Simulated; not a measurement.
# How long does CCSD(T) take for SiHSOF?

SiHSOF (SMILES F[SiH]1OS1) has 5 atoms, and is taken here as neutral and with spin multiplicity 1. A run at the CCSD(T)/def2-TZVPP level (160 basis functions) needed 4.8 min, on 2 threads of an Intel Xeon at 2.5 GHz.

Neighbour distances include: Si–S 2.04 Å, S–O 1.87 Å, Si–F 1.61 Å, Si–O 1.69 Å. The geometry need not be a minimum. Single points with forces, computed with an electronic-structure code. Settings: def2-TZVPP (160 functions). Each one ran with 2 threads of an Intel Xeon at 2.5 GHz.
- PBE-D4: 3.3 s; energy −863.03340 hartree, dipole 2.13 D
- r²SCAN-D4: 6.0 s; energy −863.38726 hartree, dipole 2.22 D
- PBE0-D4: 5.5 s; energy −863.07926 hartree, HOMO–LUMO gap 4.85 eV, dipole 2.30 D
- ωB97M-V: 14 s; energy −863.43411 hartree, dipole 2.38 D
- CCSD(T) (12 frozen orbitals): 4.8 min; energy −862.32092 hartree, correlation energy −0.82399 hartree

On like hardware and at like settings, r²SCAN-D4 took about 1.8 times as long as PBE-D4, ωB97M-V about 4.1 times and CCSD(T) about 87 times.

The CCSD(T) run was launched with `dft run in.yaml --threads 2 --pin off --events-out ev --progress --plain --max-ram 3481MiB`.

Each time is the wall time of a single run on a shared host, where other jobs can slow it. The times of the program are those of a development build of December 2026. Unless noted, its times include a search for a lower state from other starts. Results belong to these settings; their convergence is not shown here.
